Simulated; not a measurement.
# How long does r²SCANh take for C3H7AlO?

C3H7AlO has 12 atoms, and is taken here with a charge of −1 and with spin multiplicity 2. A run at the r²SCANh-D3(BJ)-ATM/def2-TZVPP level (264 basis functions) finished in 23 s, on 4 threads of an Arm Neoverse V1. Every run below took under a minute.

Neighbour distances include: Al–C 1.92 Å, C–O 1.35 Å, C–C 1.35 to 1.51 Å, Al–H 1.59 Å. Single point, computed with an electronic-structure code. Settings: def2-SVPD (163 functions); unrestricted. PBEsol-D3(BJ) took 6.0 s on 4 threads of an Arm Neoverse V1. Result: energy −434.30568 hartree.

Another geometry was used too. Neighbour distances include: Al–C 1.89 Å, C–O 1.54 Å, C–C 1.35 Å, Al–H 1.46 to 1.69 Å. No bond of normal length joins CH3 and C2H4AlO, which come within 1.94 Å. The geometry need not be a minimum. Single point, run with an electronic-structure code. Settings: def2-TZVPP (264 functions); unrestricted; density fitting. r²SCANh-D3(BJ)-ATM took 23 s on 4 threads of an Arm Neoverse V1. Result: energy −435.86453 hartree.

The r²SCANh-D3(BJ)-ATM/def2-TZVPP run was launched with `dft run in.yaml --threads 4 --pin off --events-out ev --progress --plain --max-ram 10444MiB`.

Each time is the wall time of a single run on a host shared with other jobs, which makes it rough. The times of the program are those of a development build of December 2026. Unless noted, its times include a search for a lower state from other starts. Results belong to these settings; their convergence is not shown here.
